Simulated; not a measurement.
# What r²SCAN and CCSD(T) cost for C5H9NO

C5H9NO (SMILES C=CC(=O)NCC) has 16 atoms, and is taken here as neutral and with spin multiplicity 1. A run at the CCSD(T)/def2-SVP level (143 basis functions) took 29 s, on 4 threads of an Arm Neoverse V1. Every run below took under a minute.

Neighbour distances include: C–O 1.22 Å, C–N 1.37 to 1.45 Å, C–C 1.34 to 1.53 Å, N–H 1.01 Å. Single points, run with an electronic-structure code. Each run used 4 threads of an Arm Neoverse V1.

| Method | Basis | Energy (hartree) | Correlation energy (hartree) | Wall time | Notes |
| --- | --- | --- | --- | --- | --- |
| MP2 | def2-TZVPP (343 functions) | −325.27860 | −1.26284 | 9.0 s | 7 frozen orbitals |
| CCSD(T) | def2-SVP (143 functions) | −324.77418 | −1.12456 | 29 s | 7 frozen orbitals |

No cost ratio is given, since the runs differ in settings.

Another geometry was used too. Neighbour distances include: C–O 1.22 Å, C–N 1.36 to 1.44 Å, C–C 1.32 to 1.52 Å, N–H 1.01 Å. Single point, computed with an electronic-structure code. Settings: def2-SVP (143 functions); no search from other starts. r²SCAN-D4 took 1.8 s on 4 threads of an Arm Neoverse V1. Result: energy −325.49245 hartree.

The CCSD(T)/def2-SVP run was launched with `dft run input.yaml --threads 4 --pin off --max-ram 7830MiB --events-out events.jsonl --progress --plain --runs-dir runs`.

Each time is the wall time of a single run on a shared host, where other jobs can slow it. The program was a development build of December 2026, and later builds may differ in speed. Unless noted, its times include a search for a lower state from other starts. The results hold for the settings shown, and need not be converged.
